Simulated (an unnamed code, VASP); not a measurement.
# NaBa2ReO6: PBE and HSE06

The system is a crystal of composition NaBa2ReO6. A run at the HSE06 level (10 atoms, 2×2×2 k mesh) finished in 52 s in the unnamed code, on 2 threads of an Arm Neoverse V1.

Cell: 10 atoms, space group Fm-3m, edges of 5.877 Å, angles of 60°, 14.35 Å³ per atom. Single point with forces, stress, DOS, Bader charges, populations and fields on a grid, run with the unnamed code. Settings: plane waves to 420 eV with PAW; a 2×2×2 k mesh; no spin polarisation. HSE06 took 52 s on 2 threads of an Arm Neoverse V1. Result: gap 3.40 eV, pressure 0.0 GPa, largest force 0.030 eV/Å.

Starting cell: 10 atoms, space group Fm-3m, edges of 5.879 Å, angles of 60°, 14.36 Å³ per atom. Relaxation of cell and atoms, computed with VASP 6.6.1. Settings: plane waves to 600 eV with PAW (Ba_sv, Na_pv, O, Re); a 6×6×6 k mesh; no spin polarisation; PBE-D3(BJ). Result: relaxed volume 14.50 Å³/atom, gap 1.86 eV.

A busy host probably lengthened the run of PBE-D3(BJ).

The HSE06 run was launched with `dft run input.yaml --threads 2 --pin off --max-ram 5120MiB --backend cpu --events-out ev --progress --plain --runs-dir out`.

Each time is the wall time of a single run on a host shared with other jobs, which makes it rough. The times of the unnamed code are those of a development build of December 2026. Gaps are read on the k mesh, which can miss the band edges. The results hold for the settings shown, and need not be converged.
